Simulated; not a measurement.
# Zn63S63Cl at 3 levels of theory: results, times and hardware

The system is a supercell of composition Zn63S63Cl with a charge of +1 per cell. A run at the HSE06 level (127 atoms, 1×1×1 shifted k mesh) needed 2.9 min, on one NVIDIA H100 GPU and 4 threads of an AMD EPYC 7R13 (Zen 3), building on an earlier run. Every run below took under five minutes.

Cell: 127 atoms, edges of 15.397 Å, angles of 60°, 20.32 Å³ per atom. Single points with forces, run with an electronic-structure code. Settings: a 1×1×1 shifted k mesh; no spin polarisation. Each run used one NVIDIA H100 GPU and 4 threads of an AMD EPYC 7R13 (Zen 3).

| Method | Basis | Gap (eV) | Largest force (eV/Å) | Wall time | Notes |
| --- | --- | --- | --- | --- | --- |
| PBE | PAW (an earlier set), 420 eV | none | 0.018 | 5.9 s | started from an earlier run |
| r²SCAN | PAW (an earlier set), 500 eV | none | 0.134 | 16 s |  |
| HSE06 | PAW (an earlier set), 420 eV | – | 0.118 | 2.9 min | started from an earlier run; also populations and analysis of states |

No ratio to PBE is drawn for r²SCAN or HSE06, since the runs differ in settings. At one k point in this cell, the results of HSE06 may be off.

Each time is the wall time of a single run on a shared host, where other jobs can slow it. Other jobs may have used the GPU too. The program was a development build of December 2026, and later builds may differ in speed. The 1×1×1 mesh is coarse, and a denser one would cost more. The results hold for the settings shown, and need not be converged.
